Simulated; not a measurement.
# What wPBEh and B3LYP5 cost for GaH2O2Br

GaH2O2Br has 6 atoms, and is taken here with a charge of +1 and with spin multiplicity 2. A run at the B3LYP5/cc-pVDZ level (92 basis functions) needed 5.5 s, on 4 threads of an AMD EPYC 9R45 (Zen 5). Every run below took under ten seconds.

Neighbour distances: Ga–Br 2.26 Å, Ga–O 1.77 Å, O–H 0.96 Å. Single points, computed with an electronic-structure code. Settings: cc-pVDZ (92 functions); unrestricted. Hardware for each run: 4 threads of an AMD EPYC 9R45 (Zen 5).

| Method | Energy (hartree) | Wall time | Notes |
| --- | --- | --- | --- |
| wPBEh | −4649.60483 | 9.0 s |  |
| B3LYP5 | −4650.07086 | 5.5 s | also forces |

No cost ratio is given, since the runs differ in settings.

The B3LYP5 run was launched with `dft run in.yaml --threads 4 --pin off --events-out ev --progress --plain --max-ram 10444MiB`.

Each time is the wall time of a single run on a shared host, where other jobs can slow it. The program was a development build of December 2026, and later builds may differ in speed. Unless noted, its times include a search for a lower state from other starts. The results hold for the settings shown, and need not be converged.
